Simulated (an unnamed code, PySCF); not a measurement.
# What CCSD(T) cost for C3H6F

C3H6F (SMILES CC[CH]F) has 10 atoms, and is taken here as neutral and with spin multiplicity 2. A run at the CCSD(T)/def2-SVP level (86 basis functions) finished in 23 s in the unnamed code, on 1 thread of an Arm Neoverse V2.

Neighbour distances: C–F 1.36 Å, C–C 1.49 to 1.55 Å, C–H 1.09 to 1.10 Å. Single points, computed with the unnamed code. Settings: unrestricted. Each one ran with 1 thread of an Arm Neoverse V2.
- MP2 (def2-TZVPP, 208 functions; 4 frozen orbitals): 6.9 s; energy −217.31636 hartree, correlation energy −0.74087 hartree
- CCSD(T) (def2-SVP, 86 functions; 4 frozen orbitals): 23 s; energy −216.96752 hartree, correlation energy −0.64705 hartree

No cost ratio is given, since the runs differ in settings.

Another geometry was used too. Neighbour distances: C–F 1.34 Å, C–C 1.48 to 1.53 Å, C–H 1.10 Å. Single points, run with PySCF 2.14.0 (with in-house routines). Settings: unrestricted; density fitting. Hardware for each run: 1 thread of an Arm Neoverse V1.
- LDA (6-311+G**, 124 functions): energy −216.01537 hartree, dipole 1.64 D
- M06-2X (cc-pVTZ, 204 functions): energy −217.69307 hartree, dipole 1.59 D

Another geometry was used too. Neighbour distances: C–F 1.35 Å, C–C 1.47 to 1.54 Å, C–H 1.08 to 1.09 Å. Single point, computed with the unnamed code. Settings: def2-SVP (86 functions); unrestricted; no search from other starts. r²SCAN-D4 took 3.6 s on 1 thread of an Arm Neoverse V2. Result: energy −217.42468 hartree.

The CCSD(T)/def2-SVP run was launched with `dft run input.yaml --threads 1 --pin off --max-ram 2610MiB --events-out events.jsonl --progress --plain --runs-dir runs`.

Each time is the wall time of a single run on a shared host, where other jobs can slow it. The times of the unnamed code are those of a development build of December 2026. Unless noted, its times include a search for a lower state from other starts. The results hold for the settings shown, and need not be converged.
